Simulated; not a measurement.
# What PBE and r²SCAN cost for InAl3N4

The system is a periodic cell of composition InAl3N4. A relaxation of cell and atoms at the r²SCAN level (16 atoms, 4×4×4 k mesh) needed 24 s, on 8 threads of an Intel Xeon 6975P-C (Granite Rapids). Every run below took under a minute.

Starting cell: 16 atoms, space group P1, edges of 5.578, 6.084 and 6.441 Å, angles of 105.3°, 90° and 117.3°, 11.59 Å³ per atom. Relaxations of cell and atoms, computed with an electronic-structure code. Settings: a 4×4×4 k mesh; no spin polarisation.

| Method | Basis | Relaxed volume (Å³/atom) | Gap (eV) | Wall time | Hardware |
| --- | --- | --- | --- | --- | --- |
| PBE | PAW (an earlier set), 420 eV | 11.82 | 2.24 | 23 s | 8 threads, AMD EPYC 7R43 (Zen 3) |
| PBEsol | PAW (an earlier set), 420 eV | 11.56 | 2.31 | 23 s | 8 threads, AMD EPYC 7R43 (Zen 3) |
| r²SCAN | PAW (an earlier set), 500 eV | 11.54 | 2.84 | 24 s | 8 threads, Intel Xeon 6975P-C (Granite Rapids) |

No ratio to PBE is drawn for r²SCAN, since the runs differ in hardware and settings.

The r²SCAN run was launched with `dft run input.yaml --threads 8 --pin off --max-ram 24576MiB --backend cpu --events-out ev --progress --plain --runs-dir out`.

Times are wall-clock times, each measured once on a host shared with other jobs, which makes it rough. The program was a development build of December 2026, and later builds may differ in speed. Gaps are read on the k mesh, which can miss the band edges. Results belong to these settings; their convergence is not shown here.
